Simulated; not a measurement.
# What B2PLYP and PBE0 cost for C2H8BN

C2H8BN has 12 atoms, and is taken here with a charge of −1 and with spin multiplicity 2. A run at the PBE0/def2-TZVPD level (220 basis functions) took 6.0 s, on 2 threads of an Intel Xeon 6975P-C (Granite Rapids). Every run below took under ten seconds.

Neighbour distances: B–N 1.40 Å, B–C 1.59 Å, N–H 1.01 Å, C–H 1.10 Å. Single point, computed with an electronic-structure code. Settings: def2-TZVPD (220 functions); unrestricted; no search from other starts. PBE0 took 6.0 s on 2 threads of an Intel Xeon 6975P-C (Granite Rapids). Result: energy −160.52631 hartree.

Another geometry was used too. Neighbour distances: B–N 1.34 Å, B–C 1.52 Å, N–H 0.97 Å, C–H 1.06 Å. The geometry need not be a minimum. Single point with forces, run with an electronic-structure code. Settings: 6-31G* (72 functions); unrestricted; no search from other starts. B2PLYP (4 frozen orbitals) took 4.2 s on 4 threads of an Arm Neoverse V1. Result: energy −160.29654 hartree.

The PBE0/def2-TZVPD run was launched with `dft run input.yaml --threads 2 --pin off --max-ram 4350MiB --events-out events.jsonl --progress --plain --runs-dir runs`.

Each time is the wall time of a single run on a shared host, where other jobs can slow it. The program was a development build of December 2026, and later builds may differ in speed. Results belong to these settings; their convergence is not shown here.
